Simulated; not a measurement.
# The cost of calculations on C2H7AlOSi

C2H7AlOSi has 12 atoms, and is taken here with a charge of +1 and with spin multiplicity 2. A run at the r²SCAN0-D4/x2c-TZVPPall level (275 basis functions) took 14 s, on 4 threads of an Arm Neoverse V1. Every run below took under a minute.

Neighbour distances include: Al–Si 2.51 Å, Si–C 2.02 to 2.30 Å, Al–C 2.04 Å, C–O 1.33 Å. Single points, computed with an electronic-structure code. Settings: unrestricted. Each one ran with 4 threads of an Arm Neoverse V1.

| Method | Basis | Energy (hartree) | Wall time | Notes |
| --- | --- | --- | --- | --- |
| r²SCAN-D3(BJ)-ATM | STO-3G (40 functions) | −679.75150 | 2.2 s | scalar-relativistic |
| r²SCAN0-D4 | x2c-TZVPPall (275 functions) | −688.23503 | 14 s |  |

No cost ratio is given, since the runs differ in settings.

The r²SCAN0-D4/x2c-TZVPPall run was launched with `dft run in.yaml --threads 4 --pin off --events-out ev --progress --plain --max-ram 10444MiB`.

Each time is the wall time of a single run on a host shared with other jobs, which makes it rough. The program was a development build of December 2026, and later builds may differ in speed. Unless noted, its times include a search for a lower state from other starts. The results hold for the settings shown, and need not be converged.
